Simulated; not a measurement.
# What r²SCAN and PBE0 cost for CH2F2S

CH2F2S (SMILES FC(F)S) has 6 atoms, and is taken here as neutral and with spin multiplicity 3, which need not be its ground state. A run at the PBE0/def2-TZVPD level (181 basis functions) took 9.3 s, on 1 thread of an Arm Neoverse V2. Every run below took under ten seconds.

Neighbour distances: C–S 1.85 Å, C–F 1.36 to 1.37 Å, S–H 1.36 Å, C–H 1.11 Å. Single point, computed with an electronic-structure code. Settings: def2-TZVPD (181 functions); unrestricted. PBE0 took 9.3 s on 1 thread of an Arm Neoverse V2. Result: energy −636.73904 hartree.

Another geometry was used too. Neighbour distances: C–S 1.84 Å, C–F 1.33 to 1.34 Å, S–H 1.33 Å, C–H 1.10 Å. Single point, computed with an electronic-structure code. Settings: def2-SVP (70 functions); unrestricted; no search from other starts. r²SCAN-D4 took 2.6 s on 1 thread of an Arm Neoverse V2. Result: energy −636.52420 hartree.

The PBE0/def2-TZVPD run was launched with `dft run input.yaml --threads 1 --pin off --max-ram 2610MiB --events-out events.jsonl --progress --plain --runs-dir runs`.

Times are wall-clock times, each measured once on a host shared with other jobs, which makes it rough. The program was a development build of December 2026, and later builds may differ in speed. Unless noted, its times include a search for a lower state from other starts. Results belong to these settings; their convergence is not shown here.
